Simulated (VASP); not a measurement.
# NdC at 2 levels of theory: results, times and hardware

The system is a crystal of composition NdC. A run at the r²SCAN level (2 atoms, 12×12×12 k mesh) needed 7.0 min in VASP, with 1 MPI rank on an Intel Xeon. Every run below took under ten minutes.

Cell: 2 atoms, space group Pm-3m, edges of 3.124 Å, angles of 90°, 15.24 Å³ per atom. Single points with populations, run with VASP 6.6.1. Settings: spin-polarised. Each run used 1 MPI rank on an Intel Xeon.

| Method | Basis | k mesh | Gap (eV) | Pressure (GPa) | Net moment (μB) | Wall time |
| --- | --- | --- | --- | --- | --- | --- |
| PBE | PAW (C, Nd), 600 eV | 6×6×6 | none | 0.7 | 3.01 | 32 s |
| r²SCAN | PAW (C, Nd), 800 eV | 12×12×12 | none | 4.3 | 3.34 | 7.0 min |

No cost ratio is given, since the runs differ in settings. The time of r²SCAN includes a first step with PBE, which took 2.3 min.

Each step of the r²SCAN run was launched with `mpirun -np 1 vasp_std > vasp.out`.

Each time is the wall time of a single run on a shared host, where other jobs can slow it. Some runs may not have reached the lowest state. The results hold for the settings shown, and need not be converged.
